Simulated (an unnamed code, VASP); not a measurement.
# IrOBr: results and run times by method

The system is a crystal of composition IrOBr. A run at the r²SCAN level (6 atoms, 9×9×5 k mesh) finished in 13 min in VASP, with 1 MPI rank on an AMD EPYC 7R13 (Zen 3).

Starting cell: 6 atoms, space group P4/nmm, edges of 3.653, 3.653 and 7.012 Å, angles of 90°, 15.59 Å³ per atom. Relaxation of cell and atoms, computed with the unnamed code. Further output: DOS, Bader charges, populations and fields on a grid. Settings: plane waves to 420 eV with fully relativistic PAW; a 5×5×3 k mesh; noncollinear spin; started from an earlier run; PBEsol+SOC. Result: relaxed volume 16.87 Å³/atom, no gap.

Another cell: 6 atoms, space group P4/nmm, edges of 3.563, 3.563 and 7.349 Å, angles of 90°, 15.55 Å³ per atom. Single point with forces and stress, run with VASP 6.6.1. Settings: plane waves to 520 eV with PAW (Br, Ir, O); a 9×9×5 k mesh; no spin polarisation. r²SCAN took 13 min with 1 MPI rank on an AMD EPYC 7R13 (Zen 3). Result: no gap, pressure 5.5 GPa, largest force 0.375 eV/Å.

The time of r²SCAN includes a first step with PBE, which took 3.5 min.

Each step of the r²SCAN run was launched with `mpirun -np 1 vasp_std > vasp.out`.

Times are wall-clock times, each measured once on a shared host, where other jobs can slow it. The unnamed code was a development build of December 2026. Some runs may not have reached the lowest state. The results hold for the settings shown, and need not be converged.
